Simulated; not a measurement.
# C4H5FN2Se at 2 levels of theory: results, times and hardware

C4H5FN2Se (SMILES FC[Se]c1cn[nH]c1) has 13 atoms, and is taken here as neutral and with spin multiplicity 1. A run at the r²SCAN-D4/def2-SVP level (155 basis functions) took 3.6 s, on 2 threads of an Intel Xeon at 2.7 GHz.

Neighbour distances include: C–Se 1.90 to 1.97 Å, C–F 1.36 Å, N–N 1.33 Å, C–N 1.31 to 1.34 Å. Single points, computed with an electronic-structure code. Each one ran with 2 threads of an Intel Xeon at 2.7 GHz.
- r²SCAN-D4 (def2-SVP, 155 functions; no search from other starts): 3.6 s; energy −2765.53465 hartree
- HF (STO-3G, 58 functions): 0.74 s; energy −2731.55998 hartree

No ratio is drawn from the two times, since the runs differ in settings.

The r²SCAN-D4/def2-SVP run was launched with `dft run input.yaml --threads 2 --pin off --max-ram 5220MiB --events-out events.jsonl --progress --plain --runs-dir runs`.

Times are wall-clock times, each measured once on a host shared with other jobs, which makes it rough. The program was a development build of December 2026, and later builds may differ in speed. Unless noted, its times include a search for a lower state from other starts. The results hold for the settings shown, and need not be converged.
